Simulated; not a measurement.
# Timings for InSi3H9O3: LDA, CCSD(T) and more

InSi3H9O3 (SMILES [SiH3][O][In]([O][SiH3])[O][SiH3]) has 16 atoms, and is taken here as neutral and with spin multiplicity 1. A run at the CCSD(T)/def2-TZVPP level (395 basis functions) finished in 39 s, on one NVIDIA H100 GPU and 2 threads of an AMD EPYC 7R13 (Zen 3). Every run below took under a minute.

Neighbour distances: In–O 1.95 to 1.96 Å, Si–O 1.64 Å, Si–H 1.49 Å. Single points, computed with an electronic-structure code. Settings: core potential. Hardware for each run: one NVIDIA H100 GPU and 2 threads of an AMD EPYC 7R13 (Zen 3).

| Method | Basis | Energy (hartree) | Correlation energy (hartree) | HOMO–LUMO gap (eV) | Dipole (D) | Wall time | Notes |
| --- | --- | --- | --- | --- | --- | --- | --- |
| LDA | def2-TZVPP (395 functions) | −1284.50000 | – | 3.49 | – | 6.5 s |  |
| BLYP-D4 | def2-TZVPP (395 functions) | −1289.91320 | – | 3.66 | – | 6.5 s |  |
| B97M-V | def2-TZVPP (395 functions) | −1289.69733 | – | 4.14 | – | 9.0 s |  |
| r²SCAN-D4 | def2-TZVPP (395 functions) | −1289.86826 | – | 4.26 | 0.05 | 8.5 s | also forces |
| HSE06-D4 | def2-TZVPP (395 functions) | −1289.34095 | – | 5.26 | – | 6.5 s |  |
| PBE0-D4 | def2-TZVPP (395 functions) | −1289.37347 | – | 6.03 | – | 8.0 s |  |
| ωB97X-V | def2-TZVPP (395 functions) | −1289.75543 | – | 10.53 | – | 12 s |  |
| PBE-QIDH | def2-TZVPP (395 functions) | −1288.88646 | – | – | – | 10 s | 22 frozen orbitals |
| MP2 | def2-QZVPP (733 functions) | −1287.84108 | −1.64138 | – | – | 14 s | 22 frozen orbitals |
| RPA@PBE | def2-TZVPP (395 functions) | −1288.25291 | −2.22017 | – | – | 7.5 s | 22 frozen orbitals |
| CCSD(T) | def2-TZVPP (395 functions) | −1287.62198 | −1.46469 | – | – | 39 s | 22 frozen orbitals |

No ratio to LDA/def2-TZVPP is drawn for the higher levels, because of different settings or a GPU on a shared host.

The CCSD(T)/def2-TZVPP run was launched with `dft run in.yaml --threads 2 --pin off --events-out ev --progress --plain --max-ram 32768MiB --backend cuda --devices 0, --max-vram 18GiB`.

Times are wall-clock times, each measured once on a host shared with other jobs, which makes it rough. Other jobs may have used the GPU too. The program was a development build of December 2026, and later builds may differ in speed. Unless noted, its times include a search for a lower state from other starts. Results belong to these settings; their convergence is not shown here.
